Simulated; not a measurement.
# C3H5S at 2 levels of theory: results, times and hardware

C3H5S (SMILES C=C([CH2+])S) has 9 atoms, and is taken here with a charge of +1 and with spin multiplicity 1. A geometry optimisation at the PBE0-D4/def2-TZVP level (160 basis functions) needed 2.8 min, on 2 threads of an Arm Neoverse V1. Every run below took under five minutes.

Neighbour distances at the start: C–S 1.81 Å, C–C 1.37 Å, S–H 1.34 Å, C–H 1.08 Å. Geometry optimisations, run with an electronic-structure code.

| Method | Basis | Energy (hartree) | Wall time | Hardware |
| --- | --- | --- | --- | --- |
| HF | cc-pVDZ (85 functions) | −513.72457 | 16 s | 1 thread, AMD EPYC 7R43 (Zen 3) |
| PBE0-D4 | def2-TZVP (160 functions) | −514.94713 | 2.8 min | 2 threads, Arm Neoverse V1 |

No ratio is drawn from the two times, since the runs differ in hardware and settings.

The PBE0-D4/def2-TZVP run was launched with `dft run in.yaml --threads 2 --pin off --events-out ev --progress --plain --max-ram 4352MiB`.

Times are wall-clock times, each measured once on a shared host, where other jobs can slow it. The times of the program are those of a development build of December 2026. Unless noted, its times include a search for a lower state from other starts. Results belong to these settings; their convergence is not shown here.
